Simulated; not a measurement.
# Ru8Al8H at 2 levels of theory: results, times and hardware

The system is a supercell of composition Ru8Al8H. A run at the r²SCAN level (17 atoms, 3×3×3 k mesh) needed 12 s, on 4 threads of an Intel Xeon Platinum 8488C (Sapphire Rapids). Every run below took under a minute.

Cell: 17 atoms, edges of 6.007 Å, angles of 90°, 12.75 Å³ per atom. Single points with forces, computed with an electronic-structure code. Settings: no spin polarisation. Each run used 4 threads of an Intel Xeon Platinum 8488C (Sapphire Rapids).
- PBE (plane waves to 420 eV with PAW (an earlier set); 6×6×6 mesh): 46 s; no gap, largest force 0.144 eV/Å
- r²SCAN (plane waves to 500 eV with PAW (an earlier set); 3×3×3 mesh): 12 s; no gap, largest force 0.121 eV/Å

No cost ratio is given, since the runs differ in settings.

The r²SCAN run was launched with `dft run input.yaml --threads 4 --pin off --max-ram 9420MiB --backend cpu --events-out ev --progress --plain --runs-dir out`.

Each time is the wall time of a single run on a shared host, where other jobs can slow it. The times of the program are those of a development build of December 2026. The results hold for the settings shown, and need not be converged.
